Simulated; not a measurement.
# Timings for CaFeO2: PBE, r²SCAN and more

The system is a crystal of composition CaFeO2. A run at the r²SCAN level (4 atoms, 12×12×12 k mesh) finished in 4.0 min, on 1 thread of an Arm Neoverse V1. Every run below took under five minutes.

Cell: 4 atoms, space group P4/mmm, edges of 3.841, 3.841 and 3.225 Å, angles of 90°, 11.89 Å³ per atom. Single points with forces, stress, bands on a path, DOS, Bader charges and populations, computed with an electronic-structure code. Settings: a 12×12×12 k mesh; spin-polarised. Each run used 1 thread of an Arm Neoverse V1.
- PBE (plane waves to 420 eV with PAW; started from an earlier run): 1.7 min; no gap, pressure 0.0 GPa, net moment 3.00 μB
- PBEsol (plane waves to 420 eV with PAW; also fields on a grid): 2.1 min; no gap, pressure −6.5 GPa, net moment 2.99 μB
- r²SCAN (plane waves to 500 eV with PAW; also fields on a grid): 4.0 min; no gap, pressure 0.8 GPa, net moment 3.49 μB

No ratio to PBE is drawn for r²SCAN, since the runs differ in settings.

The r²SCAN run was launched with `dft run input.yaml --threads 1 --pin off --max-ram 2560MiB --backend cpu --events-out ev --progress --plain --runs-dir out`.

Each time is the wall time of a single run on a host shared with other jobs, which makes it rough. The times of the program are those of a development build of December 2026. With spin, its times can include a search for a lower state. Some runs may not have reached the lowest state. Results belong to these settings; their convergence is not shown here.
